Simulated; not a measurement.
# How long does r²SCAN take for CdO?

The system is a crystal of composition CdO. A run at the r²SCAN level (8 atoms, 10×10×10 k mesh) finished in 91 s, on 4 threads of an Arm Neoverse V2. Every run below took under five minutes.

Cell: 8 atoms, space group I4/mcm, edges of 5.957 Å, angles of 99.3°, 99.3° and 132.6°, 17.80 Å³ per atom. Single points with forces and stress, computed with an electronic-structure code. Settings: no spin polarisation. Hardware for each run: 4 threads of an Arm Neoverse V2.

| Method | Basis | k mesh | Gap (eV) | Pressure (GPa) | Largest force (eV/Å) | Wall time | Notes |
| --- | --- | --- | --- | --- | --- | --- | --- |
| PBE | PAW, 420 eV | 4×4×4 | none | 0.0 | 0.005 | 1.8 s |  |
| r²SCAN | PAW, 500 eV | 10×10×10 | 0.14 | −3.6 | 0.079 | 91 s | also bands on a path, DOS, Bader charges, populations and fields on a grid |

No cost ratio is given, since the runs differ in settings.

The r²SCAN run was launched with `dft run input.yaml --threads 4 --pin off --max-ram 8192MiB --backend cpu --events-out ev --progress --plain --runs-dir out`.

Each time is the wall time of a single run on a host shared with other jobs, which makes it rough. The times of the program are those of a development build of December 2026. Gaps are read on the k mesh, which can miss the band edges. Results belong to these settings; their convergence is not shown here.
